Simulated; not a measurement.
# C5H11Na at 2 levels of theory: results, times and hardware

C5H11Na (SMILES CC[C](C)(C)[Na]) has 17 atoms, and is taken here as neutral and with spin multiplicity 1. A run at the r²SCAN-D4/def2-SVP level (140 basis functions) needed 3.3 s, on 2 threads of an Arm Neoverse V2. Every run below took under ten seconds.

Neighbour distances: Na–C 2.34 Å, C–C 1.53 to 1.54 Å, C–H 1.09 to 1.10 Å. Single points, computed with an electronic-structure code. Each run used 2 threads of an Arm Neoverse V2.

| Method | Basis | Energy (hartree) | Wall time | Notes |
| --- | --- | --- | --- | --- |
| r²SCAN-D4 | def2-SVP (140 functions) | −359.03924 | 3.3 s | no search from other starts |
| HF | STO-3G (45 functions) | −353.24765 | 0.22 s |  |

No ratio is drawn from the two times, since the runs differ in settings.

The r²SCAN-D4/def2-SVP run was launched with `dft run input.yaml --threads 2 --pin off --max-ram 4350MiB --events-out events.jsonl --progress --plain --runs-dir runs`.

Times are wall-clock times, each measured once on a shared host, where other jobs can slow it. The times of the program are those of a development build of December 2026. Unless noted, its times include a search for a lower state from other starts. Results belong to these settings; their convergence is not shown here.
